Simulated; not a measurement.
# What HF and r²SCAN cost for C2H6Ga

C2H6Ga has 9 atoms, and is taken here with a charge of +1 and with spin multiplicity 1. A run at the r²SCAN-D4/def2-SVP level (90 basis functions) finished in 2.4 s, on 1 thread of an Arm Neoverse V2. Every run below took under ten seconds.

Neighbour distances: C–C 1.52 Å, C–H 1.09 to 1.11 Å. No bond of normal length joins C2H6 and Ga, which come within 2.62 Å. Single points, computed with an electronic-structure code. Hardware for each run: 1 thread of an Arm Neoverse V2.
- r²SCAN-D4 (def2-SVP, 90 functions; no search from other starts): 2.4 s; energy −2004.04558 hartree
- HF (STO-3G, 34 functions): 2.1 s; energy −1978.93278 hartree

No cost ratio is given, since the runs differ in settings.

The r²SCAN-D4/def2-SVP run was launched with `dft run input.yaml --threads 1 --pin off --max-ram 2610MiB --events-out events.jsonl --progress --plain --runs-dir runs`.

Times are wall-clock times, each measured once on a shared host, where other jobs can slow it. The program was a development build of December 2026, and later builds may differ in speed. Unless noted, its times include a search for a lower state from other starts. The results hold for the settings shown, and need not be converged.
